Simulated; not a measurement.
# What PBE and CCSD(T) cost for ZnH3OF

ZnH3OF has 6 atoms, and is taken here as neutral and with spin multiplicity 1. A run at the CCSD(T)/def2-TZVPP level (168 basis functions) finished in 31 s, on 4 threads of an Arm Neoverse V1. Every run below took under a minute.

Neighbour distances: Zn–F 1.74 Å, Zn–O 1.76 Å, O–H 0.96 Å, H–H 0.75 Å. No bond of normal length joins ZnHOF and H2, which come within 2.63 Å. The geometry need not be a minimum. Single points, run with an electronic-structure code. Hardware for each run: 4 threads of an Arm Neoverse V1.

| Method | Basis | Energy (hartree) | Correlation energy (hartree) | HOMO–LUMO gap (eV) | Wall time | Notes |
| --- | --- | --- | --- | --- | --- | --- |
| BLYP-D4 | def2-TZVPP (168 functions) | −1956.44067 | – | – | 1.0 s |  |
| PBE-D4 | def2-TZVPP (168 functions) | −1955.92466 | – | – | 1.0 s |  |
| B97M-V | def2-TZVPP (168 functions) | −1955.94890 | – | – | 4.9 s |  |
| r²SCAN-D4 | def2-TZVPP (168 functions) | −1956.27623 | – | – | 2.1 s |  |
| HF | STO-3G (31 functions) | −1930.83920 | – | – | 0.25 s |  |
| B3LYP-D4 | def2-TZVPP (168 functions) | −1956.42880 | – | – | 1.6 s |  |
| PBE0-D4 | def2-TZVPP (168 functions) | −1955.93853 | – | 7.50 | 1.4 s |  |
| ωB97M-V | def2-TZVPP (168 functions) | −1956.21355 | – | – | 4.2 s |  |
| PBE-QIDH | def2-TZVPP (168 functions) | −1955.67325 | – | – | 2.6 s | 11 frozen orbitals |
| MP2 | def2-QZVPP (304 functions) | −1955.11849 | −1.12022 | – | 6.5 s | 11 frozen orbitals |
| RPA@PBE | def2-TZVPP (168 functions) | −1955.32339 | −1.44915 | – | 2.4 s | 11 frozen orbitals |
| CCSD(T) | def2-TZVPP (168 functions) | −1954.97057 | −1.02608 | – | 31 s | 11 frozen orbitals |

At the same numerical settings on the same kind of machine, PBE-QIDH/def2-TZVPP took about 2.6 times as long as PBE-D4/def2-TZVPP, RPA@PBE/def2-TZVPP about 2.4 times and CCSD(T)/def2-TZVPP about 31 times. No ratio to PBE-D4/def2-TZVPP is drawn for MP2/def2-QZVPP, since the runs differ in settings.

The CCSD(T)/def2-TZVPP run was launched with `dft run in.yaml --threads 4 --pin off --events-out ev --progress --plain --max-ram 9574MiB`.

Each time is the wall time of a single run on a shared host, where other jobs can slow it. The times of the program are those of a development build of December 2026. Unless noted, its times include a search for a lower state from other starts. Results belong to these settings; their convergence is not shown here.
